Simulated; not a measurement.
In2N at 3 levels of theory: results, times and hardware

In2N has 3 atoms, and is taken here with a charge of −1 and with spin multiplicity 1. A run at the PBE0-D4/def2-TZVPD level (149 basis functions) took 1.2 s, on 4 threads of an Arm Neoverse V2, building on an earlier run. Every run below took under ten seconds.

Neighbour distances: In–N 1.99 Å. Single points, computed with an electronic-structure code. Settings: def2-TZVPD (149 functions); no search from other starts; core potential; started from an earlier run. Each one ran with 4 threads of an Arm Neoverse V2.

Method     Energy (hartree)  HOMO–LUMO gap (eV)  Wall time
PBE-D4     −435.05559        2.13                0.90 s
r²SCAN-D4  −435.21047        2.45                1.8 s
PBE0-D4    −435.03244        3.47                1.2 s

No ratio to PBE-D4 is drawn for r²SCAN-D4 or PBE0-D4, because of a start from an earlier run. The highest filled level lies above zero in at least one run, where the extra charge is then held only by the finite basis.

The PBE0-D4 run was launched with:
    dft run in.yaml --threads 4 --pin off --events-out ev --progress --plain --max-ram 3916MiB

Times are wall-clock times, each measured once on a shared host, where other jobs can slow it. The times of the program are those of a development build of December 2026. The results hold for the settings shown, and need not be converged.
